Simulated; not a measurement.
# WO2Cl2: results and run times by method

WO2Cl2 has 5 atoms, and is taken here with a charge of +1 and with spin multiplicity 2. A run at the PBE0-D4/def2-TZVP level (176 basis functions) took 4.1 s, on 4 threads of an Arm Neoverse V2, building on an earlier run. Every run below took under ten seconds.

Neighbour distances: W–Cl 2.27 Å, W–O 1.70 Å. Single points, run with an electronic-structure code. Settings: def2-TZVP (176 functions); unrestricted; no search from other starts; core potential; started from an earlier run. Each run used 4 threads of an Arm Neoverse V2.

| Method | Energy (hartree) | Wall time |
| --- | --- | --- |
| PBE-D4 | −1137.40234 | 6.5 s |
| r²SCAN-D4 | −1137.77336 | 7.5 s |
| PBE0-D4 | −1137.37406 | 4.1 s |

No ratio to PBE-D4 is drawn for r²SCAN-D4 or PBE0-D4, because of a start from an earlier run.

The PBE0-D4 run was launched with `dft run in.yaml --threads 4 --pin off --events-out ev --progress --plain --max-ram 3916MiB`.

Each time is the wall time of a single run on a host shared with other jobs, which makes it rough. The program was a development build of December 2026, and later builds may differ in speed. Results belong to these settings; their convergence is not shown here.
